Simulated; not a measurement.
# What HF and r²SCAN cost for CH7BOS

CH7BOS (SMILES C[BH2-][SH+]O) has 11 atoms, and is taken here as neutral and with spin multiplicity 1. A run at the r²SCAN-D4/def2-SVP level (95 basis functions) needed 1.9 s, on 2 threads of an Arm Neoverse V1. Every run below took under ten seconds.

Neighbour distances include: S–O 1.64 Å, B–S 1.97 Å, B–C 1.62 Å, S–H 1.36 Å. Single points, computed with an electronic-structure code. Hardware for each run: 2 threads of an Arm Neoverse V1.
- r²SCAN-D4 (def2-SVP, 95 functions; no search from other starts): 1.9 s; energy −540.19351 hartree
- HF (STO-3G, 31 functions): 0.14 s; energy −532.82075 hartree

No ratio is drawn from the two times, since the runs differ in settings.

The r²SCAN-D4/def2-SVP run was launched with `dft run input.yaml --threads 2 --pin off --max-ram 4350MiB --events-out events.jsonl --progress --plain --runs-dir runs`.

Times are wall-clock times, each measured once on a host shared with other jobs, which makes it rough. The program was a development build of December 2026, and later builds may differ in speed. Unless noted, its times include a search for a lower state from other starts. The results hold for the settings shown, and need not be converged.
